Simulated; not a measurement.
How long does RPA@PBE take for C12H8F6IP?

C12H8F6IP has 28 atoms, and is taken here as neutral and with spin multiplicity 1. A run at the RPA@PBE/def2-SVP level (336 basis functions) took 6.5 s, on one NVIDIA H100 GPU and 2 threads of an AMD EPYC 7R13 (Zen 3), building on an earlier run. Every run below took under ten seconds.

Neighbour distances include: C–I 2.12 Å, P–F 1.58 to 1.62 Å, C–F 1.37 Å, C–C 1.39 to 1.49 Å. No bond of normal length joins PF5 and C12H8FI, which come within 2.46 Å. Single points, run with an electronic-structure code. Settings: no search from other starts. Each run used one NVIDIA H100 GPU and 2 threads of an AMD EPYC 7R13 (Zen 3).

Method     Basis                      Energy (hartree)  Correlation energy (hartree)  HOMO–LUMO gap (eV)  Wall time  Notes
PBE-D4     def2-SVP (336 functions)   −1698.15651       –                             3.73                3.1 s      core potential; started from an earlier run
r²SCAN-D4  def2-TZVP (693 functions)  −1700.43103       –                             4.08                5.5 s      density fitting; core potential; started from an earlier run
HF         STO-3G (134 functions)     −8229.21033       –                             12.69               2.4 s
PBE0-D4    def2-SVP (336 functions)   −1698.23737       –                             5.62                3.7 s      core potential; started from an earlier run
PBE-QIDH   def2-TZVP (693 functions)  −1699.19361       –                             –                   9.5 s      27 frozen orbitals; density fitting; core potential; started from an earlier run
MP2        def2-SVP (336 functions)   −1695.19054       −2.93020                      –                   5.5 s      27 frozen orbitals; core potential; started from an earlier run
RPA@PBE    def2-SVP (336 functions)   −1696.46560       −4.37520                      –                   6.5 s      27 frozen orbitals; core potential; started from an earlier run

No ratio to PBE-D4/def2-SVP is drawn for the higher levels, because of different settings or a start from an earlier run.

The RPA@PBE/def2-SVP run was launched with:
    dft run in.yaml --threads 2 --pin off --events-out ev --progress --plain --max-ram 32768MiB --backend cuda --devices 0, --max-vram 18GiB

Each time is the wall time of a single run on a host shared with other jobs, which makes it rough. Other jobs may have used the GPU too. The times of the program are those of a development build of December 2026. The results hold for the settings shown, and need not be converged.
